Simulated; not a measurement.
# How long does r²SCAN take for C2H7Ge?

C2H7Ge has 10 atoms, and is taken here with a charge of +1 and with spin multiplicity 1. A run at the r²SCAN-D4/def2-SVP level (95 basis functions) needed 1.6 s, on 2 threads of an Arm Neoverse V1. Every run below took under ten seconds.

Neighbour distances: Ge–C 2.36 to 2.41 Å, C–C 1.36 Å, Ge–H 1.50 Å, C–H 1.08 to 1.09 Å. Single points, computed with an electronic-structure code. Each run used 2 threads of an Arm Neoverse V1.
- r²SCAN-D4 (def2-SVP, 95 functions; no search from other starts): 1.6 s; energy −2156.72191 hartree
- HF (STO-3G, 35 functions): 0.14 s; energy −2130.40644 hartree

No cost ratio is given, since the runs differ in settings.

The r²SCAN-D4/def2-SVP run was launched with `dft run input.yaml --threads 2 --pin off --max-ram 4350MiB --events-out events.jsonl --progress --plain --runs-dir runs`.

Times are wall-clock times, each measured once on a host shared with other jobs, which makes it rough. The times of the program are those of a development build of December 2026. Unless noted, its times include a search for a lower state from other starts. The results hold for the settings shown, and need not be converged.
